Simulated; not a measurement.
# The cost of calculations on C3H14GaNSi

C3H14GaNSi has 20 atoms, and is taken here as neutral and with spin multiplicity 1. A run at the CCSD(T)/def2-TZVP level (275 basis functions) needed 6.3 s, on one NVIDIA H100 GPU and 4 threads of an AMD EPYC 7R13 (Zen 3). Every run below took under ten seconds.

Neighbour distances include: Ga–N 2.04 Å, Ga–C 1.97 to 2.23 Å, Si–N 1.75 Å, Ga–H 1.86 Å. Single points, computed with an electronic-structure code. Hardware for each run: one NVIDIA H100 GPU and 4 threads of an AMD EPYC 7R13 (Zen 3).
- PBE-QIDH (def2-TZVPP): 6.5 s; energy −2390.88165 hartree
- MP2 (def2-TZVPP): 4.3 s; energy −2389.60135 hartree
- CCSD(T) (def2-TZVP, 275 functions): 6.3 s; energy −2389.66915 hartree

No ratio to PBE-QIDH/def2-TZVPP is drawn for MP2/def2-TZVPP or CCSD(T)/def2-TZVP, because of different settings or a GPU on a shared host.

Neighbour distances include: Ga–N 2.04 Å, Ga–C 1.97 to 2.23 Å, Si–N 1.75 Å, Ga–H 1.86 Å. The geometry comes from a search for a transition state. Single points with forces, computed with an electronic-structure code. Settings: def2-TZVPP. Each one ran with 8 threads of an Arm Neoverse V2.
- PBE-D4: 3.2 s; energy −2391.23797 hartree, dipole 0.86 D
- r²SCAN-D4: 5.9 s; energy −2391.77893 hartree, dipole 0.88 D
- B3LYP-D4: 7.3 s; energy −2392.03091 hartree, dipole 0.84 D

At the same numerical settings on the same kind of machine, r²SCAN-D4 took about 1.9 times as long as PBE-D4, and B3LYP-D4 about 2.3 times.

The B3LYP-D4/def2-TZVPP run was launched with `dft run input.yaml --threads 8 --pin off --max-ram 18432MiB --backend cpu --events-out ev --progress --plain --runs-dir out`.

Each time is the wall time of a single run on a host shared with other jobs, which makes it rough. Other jobs may have used the GPU too. The times of the program are those of a development build of December 2026. Unless noted, its times include a search for a lower state from other starts. The results hold for the settings shown, and need not be converged.
